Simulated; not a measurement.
# Zn4SO3 at 3 levels of theory: results, times and hardware

The system is a crystal of composition Zn4SO3. A run at the HSE06 level (16 atoms, 4×2×2 k mesh) took 2.0 min, on 4 threads of an Intel Xeon at 2.7 GHz. Every run below took under five minutes.

Cell: 16 atoms, space group Cmc2_1, edges of 5.446, 6.770 and 6.705 Å, angles of 120.3°, 90° and 90°, 13.34 Å³ per atom. Single points with bands on a path, run with an electronic-structure code. Settings: no spin polarisation. Each run used 4 threads of an Intel Xeon at 2.7 GHz.

| Method | Basis | k mesh | Gap (eV) | Pressure (GPa) | Largest force (eV/Å) | Wall time | Notes |
| --- | --- | --- | --- | --- | --- | --- | --- |
| PBEsol | PAW, 420 eV | 4×2×2 | 0.67 | 0.1 | 0.011 | 7.6 s | also forces and stress |
| r²SCAN | PAW, 500 eV | 6×6×6 | 1.24 | 0.9 | 0.042 | 63 s | also forces and stress |
| HSE06 | PAW, 420 eV | 4×2×2 | 2.23 | – | – | 2.0 min |  |

No ratio to PBEsol is drawn for r²SCAN or HSE06, since the runs differ in settings. From PBEsol to HSE06 the gap goes from 0.67 to 2.23 eV.

The HSE06 run was launched with `dft run input.yaml --threads 4 --pin off --max-ram 10240MiB --backend cpu --events-out ev --progress --plain --runs-dir out`.

Times are wall-clock times, each measured once on a shared host, where other jobs can slow it. The program was a development build of December 2026, and later builds may differ in speed. Gaps are read on the k mesh, which can miss the band edges. Results belong to these settings; their convergence is not shown here.
